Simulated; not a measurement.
Timings for CH2GaInO: HF and r²SCAN

CH2GaInO has 6 atoms, and is taken here as neutral and with spin multiplicity 1. A run at the r²SCAN-D4/def2-SVP level (96 basis functions) needed 6.0 s, on 1 thread of an AMD EPYC (Zen 3). Every run below took under ten seconds.

Neighbour distances: In–O 2.06 Å, Ga–O 1.74 Å, Ga–C 1.98 Å, C–H 1.11 Å. Single points, computed with an electronic-structure code. Each one ran with 1 thread of an AMD EPYC (Zen 3).

Method     Basis                    Energy (hartree)  HOMO–LUMO gap (eV)  Wall time  Notes
r²SCAN-D4  def2-SVP (96 functions)  −2229.17567       2.26                6.0 s      no search from other starts; core potential
HF         STO-3G (57 functions)    −7696.05930       –                   2.8 s

No cost ratio is given, since the runs differ in settings.

The r²SCAN-D4/def2-SVP run was launched with:
    dft run input.yaml --threads 1 --pin off --max-ram 2610MiB --events-out events.jsonl --progress --plain --runs-dir runs

Each time is the wall time of a single run on a shared host, where other jobs can slow it. The times of the program are those of a development build of December 2026. Unless noted, its times include a search for a lower state from other starts. Results belong to these settings; their convergence is not shown here.
